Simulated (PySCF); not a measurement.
# Timings for C6H7FN: PBE and ωB97X

C6H7FN (SMILES [NH2+]=C1C=CC(F)=CC1) has 15 atoms, and is taken here with a charge of +1 and with spin multiplicity 1. A run at the ωB97X-D3(BJ)/def2-TZVP level (290 basis functions) took 49 s in PySCF, on 1 thread of an Arm Neoverse N1. Every run below took under five minutes.

Neighbour distances include: C–F 1.31 Å, C–N 1.31 Å, C–C 1.35 to 1.49 Å, N–H 1.02 Å. Single points, computed with PySCF 2.14.0 (with in-house routines). Settings: density fitting. Each run used 1 thread of an Arm Neoverse N1.

| Method | Basis | Energy (hartree) | HOMO–LUMO gap (eV) | Wall time |
| --- | --- | --- | --- | --- |
| PBE | def2-TZVPP (346 functions) | −386.87371 | 2.32 | 1.7 min |
| ωB97X-D3(BJ) | def2-TZVP (290 functions) | −387.45972 | 8.29 | 49 s |

No ratio is drawn from the two times, since the runs differ in settings.

Each time is the wall time of a single run on a shared host, where other jobs can slow it. The results hold for the settings shown, and need not be converged.
